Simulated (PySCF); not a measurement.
# The cost of calculations on LaHCl2

LaHCl2 has 4 atoms, and is taken here as neutral and with spin multiplicity 1. A run at the CCSD(T)/def2-TZVPP level (154 basis functions) needed 4.8 min in PySCF, on 2 threads of an Intel Xeon Platinum 8259CL (Cascade Lake). Every run below took under five minutes.

Neighbour distances: La–Cl 2.60 Å, La–H 2.11 Å. Single points, run with PySCF 2.14.0. Settings: def2-TZVPP (154 functions); density fitting; core potential. Each one ran with 2 threads of an Intel Xeon Platinum 8259CL (Cascade Lake).

| Method | Energy (hartree) | Correlation energy (hartree) | HOMO–LUMO gap (eV) | Dipole (D) | Wall time | Notes |
| --- | --- | --- | --- | --- | --- | --- |
| PBE-D4 | −952.40200 | – | 2.90 | 4.53 | 11 s |  |
| SVWN5 | −949.71137 | – | 2.83 | 4.47 | 9.0 s |  |
| r²SCAN-D4 | −952.71736 | – | 3.61 | 4.77 | 21 s |  |
| B3LYP-D4 | −952.81365 | – | 4.28 | 4.77 | 11 s |  |
| PBE0-D4 | −952.45768 | – | 4.79 | 4.78 | 11 s |  |
| ωB97M-V | −952.62993 | – | 8.12 | 4.93 | 49 s |  |
| B2PLYP | −952.41527 | – | – | – | 12 s | 10 frozen orbitals |
| MP2 | −951.54583 | −0.61698 | – | – | 3.3 s | 10 frozen orbitals |
| CCSD(T) | −951.61522 | −0.68637 | – | – | 4.8 min | 10 frozen orbitals |

At the same numerical settings on the same kind of machine, B2PLYP took about as long as PBE-D4, MP2 about 0.29 times as long and CCSD(T) about 25 times as long. A ratio under one can come from fewer iterations or a quieter host. MP2 gives 90 % of the correlation energy of CCSD(T).

The CCSD(T) run was launched with `python input.py`.

Times are wall-clock times, each measured once on a shared host, where other jobs can slow it. The results hold for the settings shown, and need not be converged.
